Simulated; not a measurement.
# Timings for Rb6: PBE, CCSD(T) and more

Rb6 has 6 atoms, and is taken here with a charge of +1 and with spin multiplicity 2. A run at the CCSD(T)/def2-SVP level (144 basis functions) took 4.2 min, on 4 threads of an Intel Xeon Platinum 8488C (Sapphire Rapids), building on an earlier run. Every run below took under five minutes.

Neighbour distances: Rb–Rb 4.56 to 5.33 Å. Single points, computed with an electronic-structure code. Settings: unrestricted; no search from other starts. Each run used 4 threads of an Intel Xeon Platinum 8488C (Sapphire Rapids).

| Method | Basis | Energy (hartree) | Correlation energy (hartree) | Wall time | Notes |
| --- | --- | --- | --- | --- | --- |
| PBE | def2-TZVP (198 functions) | −144.46256 | – | 9.5 s | core potential; started from an earlier run; also forces |
| r²SCAN | def2-TZVP (198 functions) | −144.53744 | – | 36 s | core potential; started from an earlier run |
| HF | STO-3G (132 functions) | −17445.72330 | – | 4.6 s |  |
| PBE0 | def2-TZVP (198 functions) | −144.45638 | – | 21 s | core potential; started from an earlier run |
| r²SCAN0 | def2-TZVP (198 functions) | −144.45462 | – | 43 s | core potential; started from an earlier run |
| ωB97M-V | def2-TZVP (198 functions) | −144.10116 | – | 40 s | core potential; started from an earlier run |
| MP2 | def2-TZVP (198 functions) | −143.16448 | −0.43317 | 7.5 s | no frozen orbitals; core potential; started from an earlier run |
| CCSD(T) | def2-SVP (144 functions) | −143.13424 | −0.40900 | 4.2 min | no frozen orbitals; core potential; started from an earlier run |

No ratio to PBE/def2-TZVP is drawn for the higher levels, since the runs differ in settings. ⟨S²⟩ of the unrestricted determinant reaches 2.51, against 0.75 for a pure spin state. The T1 diagnostic reaches 0.055, so coupled cluster is less dependable here than usual.

The CCSD(T)/def2-SVP run was launched with `dft run in.yaml --threads 4 --pin off --events-out ev --progress --plain --max-ram 4787MiB`.

Times are wall-clock times, each measured once on a shared host, where other jobs can slow it. The times of the program are those of a development build of December 2026. The results hold for the settings shown, and need not be converged.
